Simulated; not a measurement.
# LiInTe2: results and run times by method

The system is a crystal of composition LiInTe2. A run at the HSE06 level (4 atoms, 4×4×4 k mesh) took 6.5 min, on 4 threads of an Arm Neoverse V1. Every run below took under ten minutes.

Cell: 4 atoms, space group P-4m2, edges of 4.492, 4.492 and 6.557 Å, angles of 90°, 33.07 Å³ per atom. Single points with bands on a path and Wannier functions, computed with an electronic-structure code. Settings: a 4×4×4 k mesh; no spin polarisation. Each one ran with 4 threads of an Arm Neoverse V1.

| Method | Basis | Gap (eV) | Wall time |
| --- | --- | --- | --- |
| PBE | PAW, 420 eV | 0.90 | 16 s |
| r²SCAN | PAW, 500 eV | 1.28 | 15 s |
| HSE06 | PAW, 420 eV | 1.66 | 6.5 min |

No ratio to PBE is drawn for r²SCAN or HSE06, since the runs differ in settings. From PBE to HSE06 the gap goes from 0.90 to 1.66 eV.

The HSE06 run was launched with `dft run input.yaml --threads 4 --pin off --max-ram 3686MiB --backend cpu --events-out ev --progress --plain --runs-dir out`.

Each time is the wall time of a single run on a shared host, where other jobs can slow it. The program was a development build of December 2026, and later builds may differ in speed. Gaps are read on the k mesh, which can miss the band edges. Results belong to these settings; their convergence is not shown here.
